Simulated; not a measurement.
# Timings for C4H6O: r²SCAN and ωB97X

C4H6O (SMILES CC=CC=O) has 11 atoms, and is taken here as neutral and with spin multiplicity 3, which need not be its ground state. A run at the ωB97X/cc-pVTZ-DK level (234 basis functions) took 26 s, on 4 threads of an Arm Neoverse V1. Every run below took under a minute.

Neighbour distances: C–O 1.21 Å, C–C 1.33 to 1.48 Å, C–H 1.09 to 1.11 Å. Single point with forces, run with an electronic-structure code. Settings: cc-pVTZ-DK (234 functions); unrestricted. ωB97X took 26 s on 4 threads of an Arm Neoverse V1. Result: energy −231.24124 hartree, dipole 1.07 D.

Another geometry was used too. Neighbour distances: C–O 1.21 Å, C–C 1.33 to 1.48 Å, C–H 1.08 to 1.11 Å. Single point, run with an electronic-structure code. Settings: def2-SVP (100 functions); unrestricted; no search from other starts. r²SCAN-D4 took 1.9 s on 4 threads of an Arm Neoverse V1. Result: energy −230.81295 hartree.

The ωB97X/cc-pVTZ-DK run was launched with `dft run in.yaml --threads 4 --pin off --events-out ev --progress --plain --max-ram 10444MiB`.

Times are wall-clock times, each measured once on a shared host, where other jobs can slow it. The times of the program are those of a development build of December 2026. Unless noted, its times include a search for a lower state from other starts. Results belong to these settings; their convergence is not shown here.
